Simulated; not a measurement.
# What PBE and HSE06 cost for Cd26InTe27

The system is a supercell of composition Cd26InTe27. A run at the HSE06 level (54 atoms, 1×1×1 shifted k mesh) finished in 3.5 min, on one NVIDIA H100 GPU and 2 threads of an AMD EPYC 7R13 (Zen 3), building on an earlier run.

Cell: 54 atoms, edges of 13.908 Å, angles of 60°, 35.23 Å³ per atom. Single points with forces, computed with an electronic-structure code. Settings: spin-polarised; total moment held. Each one ran with one NVIDIA H100 GPU and 2 threads of an AMD EPYC 7R13 (Zen 3).
- PBE (plane waves to 420 eV with PAW (an earlier set); 2×2×2 shifted mesh; started from an earlier run; also populations, field gradients and analysis of states): 81 s; no gap, largest force 0.276 eV/Å, net moment 1.00 μB
- r²SCAN (plane waves to 500 eV with PAW (an earlier set); 2×2×2 shifted mesh): 39 s; no gap, largest force 0.362 eV/Å, net moment 1.00 μB
- HSE06 (plane waves to 420 eV with PAW (an earlier set); 1×1×1 shifted mesh; started from an earlier run; also populations, field gradients and analysis of states): 3.5 min; largest force 0.102 eV/Å

No ratio to PBE is drawn for r²SCAN or HSE06, since the runs differ in settings. At one k point in this cell, the results of HSE06 may be off.

Each time is the wall time of a single run on a shared host, where other jobs can slow it. Other jobs may have used the GPU too. The program was a development build of December 2026, and later builds may differ in speed. With spin, its times can include a search for a lower state. Results belong to these settings; their convergence is not shown here.
